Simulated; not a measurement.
# BSiHClF2: results and run times by method

BSiHClF2 (SMILES F[BH-]=[Si](F)Cl) has 6 atoms, and is taken here with a charge of −1 and with spin multiplicity 1. A run at the r²SCAN-D4/def2-SVPD level (125 basis functions) took 1.1 s, on 2 threads of an Intel Xeon 6975P-C (Granite Rapids). Every run below took under ten seconds.

Neighbour distances include: Si–Cl 2.20 Å, Si–F 1.69 Å, B–Si 1.85 Å, B–F 1.40 Å. Single points, computed with an electronic-structure code. Hardware for each run: 2 threads of an Intel Xeon 6975P-C (Granite Rapids).
- r²SCAN-D4 (def2-SVPD, 125 functions; no search from other starts): 1.1 s; energy −974.45022 hartree, HOMO–LUMO gap 2.31 eV
- HF (STO-3G, 34 functions): 0.10 s; energy −961.16926 hartree

No ratio is drawn from the two times, since the runs differ in settings. The highest filled level lies above zero in at least one run, where the extra charge is then held only by the finite basis.

The r²SCAN-D4/def2-SVPD run was launched with `dft run input.yaml --threads 2 --pin off --max-ram 4350MiB --events-out events.jsonl --progress --plain --runs-dir runs`.

Each time is the wall time of a single run on a host shared with other jobs, which makes it rough. The program was a development build of December 2026, and later builds may differ in speed. Unless noted, its times include a search for a lower state from other starts. The results hold for the settings shown, and need not be converged.
